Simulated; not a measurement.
How long does CCSDT(Q) take for GaAlHO?

GaAlHO has 4 atoms, and is taken here with a charge of +1 and with spin multiplicity 3, which need not be its ground state. A run at the CCSDT(Q)/cc-pVDZ level (64 basis functions) needed 3.3 min, on 1 thread of an Intel Xeon at 2.5 GHz. Every run below took under five minutes.

Neighbour distances: Ga–Al 2.30 Å, Ga–O 1.72 Å, O–H 0.95 Å. Single points, computed with an electronic-structure code. Settings: cc-pVDZ (64 functions). Each run used 1 thread of an Intel Xeon at 2.5 GHz.

Method            Energy (hartree)  Correlation energy (hartree)  Wall time  Notes
PBE               −2242.24920       –                             19 s       unrestricted
r²SCAN            −2242.68035       –                             15 s       unrestricted; also forces
HF                −2240.31134       –                             20 s       unrestricted
B3LYP             −2242.81959       –                             11 s       unrestricted
r²SCAN0           −2242.63868       –                             13 s       unrestricted
ωB97X-V           −2242.49757       –                             23 s       unrestricted
B2PLYP            −2242.15863       –                             10 s       20 frozen orbitals; unrestricted
RPA@PBE           −2240.70029       −0.43265                      23 s       20 frozen orbitals; unrestricted
SC-NEVPT2(10,10)  −2240.54898       –                             2.6 min    frozen core; restricted open-shell
CCSD(T)           −2240.58892       −0.27756                      97 s       20 frozen orbitals; unrestricted
CCSDT(Q)          −2240.59090       −0.27955                      3.3 min    20 frozen orbitals; unrestricted

No ratio to PBE is drawn for the higher levels, because of different settings or searches for a lower state. CCSDT(Q) lies 1.98 millihartree below CCSD(T). A busy host probably lengthened the run of HF.

The CCSDT(Q) run was launched with:
    dft run in.yaml --threads 1 --pin off --events-out ev --progress --plain --max-ram 2393MiB

Each time is the wall time of a single run on a host shared with other jobs, which makes it rough. The program was a development build of December 2026, and later builds may differ in speed. Unless noted, its times include a search for a lower state from other starts. The results hold for the settings shown, and need not be converged.
